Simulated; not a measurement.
# What PBE and CCSD(T) cost for CBF3O

CBF3O has 6 atoms, and is taken here as neutral and with spin multiplicity 1. A run at the CCSD(T)/def2-TZVPP level (186 basis functions) finished in 52 s, on 4 threads of an Arm Neoverse V2, building on an earlier run. Every run below took under a minute.

Neighbour distances: B–F 1.32 Å, C–O 1.13 Å. No bond of normal length joins BF3 and CO, which come within 2.66 Å. Single points, computed with an electronic-structure code. Settings: no search from other starts; started from an earlier run. Hardware for each run: 4 threads of an Arm Neoverse V2.

| Method | Basis | Energy (hartree) | Correlation energy (hartree) | HOMO–LUMO gap (eV) | Dipole (D) | Wall time | Notes |
| --- | --- | --- | --- | --- | --- | --- | --- |
| BLYP-D4 | def2-TZVP (186 functions) | −438.03799 | – | 7.16 | – | 0.90 s |  |
| PBE-D4 | def2-TZVP (186 functions) | −437.62585 | – | 7.12 | 0.96 | 1.0 s | also forces |
| r²SCAN-D4 | def2-TZVP (186 functions) | −437.87616 | – | 7.85 | – | 1.8 s |  |
| HF | def2-TZVP (186 functions) | −436.12842 | – | 18.79 | – | 0.70 s |  |
| BHLYP-D4 | def2-TZVP (186 functions) | −437.90700 | – | 13.11 | – | 1.2 s |  |
| HSE06-D4 | def2-TZVP (186 functions) | −437.60779 | – | 9.32 | – | 1.2 s |  |
| PBE0-D4 | def2-TZVP (186 functions) | −437.62639 | – | 10.13 | – | 1.2 s |  |
| PBE-QIDH | def2-TZVP (186 functions) | −437.57472 | – | – | – | 2.3 s | 6 frozen orbitals |
| MP2 | def2-TZVP (186 functions) | −437.32020 | −1.19177 | – | – | 1.2 s | 6 frozen orbitals |
| RPA@PBE | def2-TZVP (186 functions) | −437.84712 | −1.78617 | – | – | 2.2 s | 6 frozen orbitals |
| CCSD(T) | def2-TZVPP (186 functions) | −437.36572 | −1.23729 | – | – | 52 s | 6 frozen orbitals |

No ratio to PBE-D4/def2-TZVP is drawn for the higher levels, since the runs differ in settings.

Neighbour distances at the start: B–F 1.33 Å, C–O 1.14 Å. No bond of normal length joins BF3 and CO, which come within 2.59 Å. Geometry optimisations, computed with an electronic-structure code.

| Method | Basis | Energy (hartree) | Dipole (D) | Wall time | Hardware |
| --- | --- | --- | --- | --- | --- |
| PBE-D4 | def2-SVP (84 functions) | −437.09729 | 1.19 | 9.0 s | 2 threads, Intel Xeon Platinum 8488C (Sapphire Rapids) |
| r²SCAN-D4 | def2-TZVPP (186 functions) | −437.87631 | 0.82 | 34 s | 4 threads, Intel Xeon at 2.5 GHz (Skylake/Cascade Lake) |
| B3LYP-D4 | def2-TZVPP (186 functions) | −438.08395 | 0.65 | 39 s | 4 threads, Intel Xeon at 2.5 GHz (Skylake/Cascade Lake) |

No ratio to PBE-D4/def2-SVP is drawn for r²SCAN-D4/def2-TZVPP or B3LYP-D4/def2-TZVPP, since the runs differ in hardware and settings.

The CCSD(T)/def2-TZVPP run was launched with `dft run in.yaml --threads 4 --pin off --events-out ev --progress --plain --max-ram 3916MiB`.

Times are wall-clock times, each measured once on a host shared with other jobs, which makes it rough. The program was a development build of December 2026, and later builds may differ in speed. Unless noted, its times include a search for a lower state from other starts. The results hold for the settings shown, and need not be converged.
